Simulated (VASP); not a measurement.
# TiCO3: results and run times by method

The system is a crystal of composition TiCO3. A relaxation of cell and atoms at the r²SCAN level (10 atoms, 5×5×5 k mesh) took 69 min in VASP, with 1 MPI rank on an AMD EPYC 9R45 (Zen 5).

Starting cell: 10 atoms, space group R-3c, edges of 4.651, 4.651 and 5.794 Å, angles of 113.7°, 113.7° and 60°, 9.62 Å³ per atom. Relaxation of cell and atoms, computed with VASP 6.6.1. Settings: plane waves to 600 eV with PAW (C, O, Ti_sv); a 5×5×5 k mesh; no spin polarisation. r²SCAN took 69 min with 1 MPI rank on an AMD EPYC 9R45 (Zen 5). Result: relaxed volume 9.30 Å³/atom, no gap.

The time of r²SCAN includes a first step with PBE, which took 44 s.

Another cell: 10 atoms, space group R-3c, edges of 4.721, 4.721 and 5.296 Å, angles of 116.5°, 90° and 120°, 8.76 Å³ per atom. Single point with forces and stress, computed with VASP 6.6.1. Settings: plane waves to 520 eV with PAW (C, O, Ti_sv); a 6×6×6 k mesh; no spin polarisation. LDA took 3.0 min with 1 MPI rank on an Intel Xeon Platinum 8259CL (Cascade Lake). Result: no gap, pressure 1.7 GPa, largest force 0.274 eV/Å.

Each step of the r²SCAN run was launched with `mpirun -np 1 vasp_std > vasp.out`.

Times are wall-clock times, each measured once on a host shared with other jobs, which makes it rough. The results hold for the settings shown, and need not be converged.
